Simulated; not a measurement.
# ZnICl at 2 levels of theory: results, times and hardware

The system is a slab of composition ZnICl. A run at the r²SCAN level (3 atoms, 12×12×1 k mesh) needed 11 s, on 2 threads of an AMD EPYC 9R45 (Zen 5). Every run below took under a minute.

Cell: 3 atoms, edges of 3.857, 3.857 and 29.509 Å, angles of 90°, 90° and 120°. Single points with forces, stress and bands on a path, computed with an electronic-structure code. Settings: a 12×12×1 k mesh; no spin polarisation. Each run used 2 threads of an AMD EPYC 9R45 (Zen 5).

| Method | Basis | Gap (eV) | Largest force (eV/Å) | Wall time |
| --- | --- | --- | --- | --- |
| PBE | PAW, 420 eV | 2.13 | 0.151 | 5.5 s |
| r²SCAN | PAW, 500 eV | 2.57 | 0.000 | 11 s |

No cost ratio is given, since the runs differ in settings.

The r²SCAN run was launched with `dft run input.yaml --threads 2 --pin off --max-ram 2764MiB --backend cpu --events-out ev --progress --plain --runs-dir out`.

Times are wall-clock times, each measured once on a shared host, where other jobs can slow it. The times of the program are those of a development build of December 2026. Gaps lie between the cell's highest filled and lowest empty level on the k mesh. The results hold for the settings shown, and need not be converged.
